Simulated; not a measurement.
# CKLiO2 at 2 levels of theory: results, times and hardware

CKLiO2 has 5 atoms, and is taken here as neutral and with spin multiplicity 3, which need not be its ground state. A run at the r²SCAN-D4/def2-SVP level (75 basis functions) needed 5.4 s, on 1 thread of an Arm Neoverse V1.

Neighbour distances: K–Li 3.17 Å, C–O 1.24 Å, Li–O 1.93 Å, Li–C 2.10 Å. Single points, computed with an electronic-structure code. Settings: unrestricted. Each one ran with 1 thread of an Arm Neoverse V1.
- r²SCAN-D4 (def2-SVP, 75 functions; no search from other starts): 5.4 s; energy −795.65196 hartree
- HF (STO-3G, 33 functions): 0.48 s; energy −785.53608 hartree

No cost ratio is given, since the runs differ in settings.

The r²SCAN-D4/def2-SVP run was launched with `dft run input.yaml --threads 1 --pin off --max-ram 2610MiB --events-out events.jsonl --progress --plain --runs-dir runs`.

Each time is the wall time of a single run on a host shared with other jobs, which makes it rough. The times of the program are those of a development build of December 2026. Unless noted, its times include a search for a lower state from other starts. Results belong to these settings; their convergence is not shown here.
